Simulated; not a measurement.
# Timings for Cs2H3: PBE, CCSD(T) and more

Cs2H3 has 5 atoms, and is taken here with a charge of −1 and with spin multiplicity 1. A run at the CCSD(T)/def2-TZVPPD level (129 basis functions) needed 7.0 s, on 4 threads of an AMD EPYC 9R45 (Zen 5), building on an earlier run.

Neighbour distances: Cs–Cs 4.40 Å, Cs–H 2.75 to 3.21 Å, H–H 0.77 Å. Single points, run with an electronic-structure code. Settings: no search from other starts; core potential; started from an earlier run. Each one ran with 4 threads of an AMD EPYC 9R45 (Zen 5).

| Method | Basis | Energy (hartree) | Correlation energy (hartree) | HOMO–LUMO gap (eV) | Wall time | Notes |
| --- | --- | --- | --- | --- | --- | --- |
| PBE-D4 | def2-TZVPD (91 functions) | −42.08177 | – | 0.19 | 0.50 s | also forces |
| r²SCAN-D4 | def2-TZVPD (91 functions) | −42.07575 | – | 0.22 | 0.90 s |  |
| LC-ωPBE | def2-TZVPD (91 functions) | −42.10063 | – | 1.99 | 0.55 s |  |
| PBE0-D4 | def2-TZVPD (91 functions) | −42.06401 | – | 0.66 | 0.50 s |  |
| B2PLYP | def2-TZVPD (91 functions) | −41.88402 | – | – | 0.60 s | no frozen orbitals |
| CCSD(T) | def2-TZVPPD (129 functions) | −41.80467 | −0.42362 | – | 7.0 s | no frozen orbitals |

No ratio to PBE-D4/def2-TZVPD is drawn for the higher levels, since the runs differ in settings. The highest filled level lies above zero in at least one run, where the extra charge is then held only by the finite basis.

The CCSD(T)/def2-TZVPPD run was launched with `dft run in.yaml --threads 4 --pin off --events-out ev --progress --plain --max-ram 3916MiB`.

Times are wall-clock times, each measured once on a host shared with other jobs, which makes it rough. The times of the program are those of a development build of December 2026. Results belong to these settings; their convergence is not shown here.
